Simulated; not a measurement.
# BSiHIF at 2 levels of theory: results, times and hardware

BSiHIF (SMILES F[Si]BI) has 5 atoms, and is taken here as neutral and with spin multiplicity 3, which need not be its ground state. A run at the r²SCAN-D4/def2-SVP level (77 basis functions) needed 4.5 s, on 1 thread of an Arm Neoverse V2. Every run below took under ten seconds.

Neighbour distances: B–I 2.14 Å, Si–F 1.64 Å, B–Si 1.88 Å, B–H 1.17 Å. Single points, run with an electronic-structure code. Settings: unrestricted. Each run used 1 thread of an Arm Neoverse V2.

| Method | Basis | Energy (hartree) | Wall time | Notes |
| --- | --- | --- | --- | --- |
| r²SCAN-D4 | def2-SVP (77 functions) | −712.31536 | 4.5 s | no search from other starts; core potential |
| HF | STO-3G (47 functions) | −7259.24336 | 1.2 s |  |

No ratio is drawn from the two times, since the runs differ in settings.

The r²SCAN-D4/def2-SVP run was launched with `dft run input.yaml --threads 1 --pin off --max-ram 2610MiB --events-out events.jsonl --progress --plain --runs-dir runs`.

Each time is the wall time of a single run on a shared host, where other jobs can slow it. The program was a development build of December 2026, and later builds may differ in speed. Unless noted, its times include a search for a lower state from other starts. The results hold for the settings shown, and need not be converged.
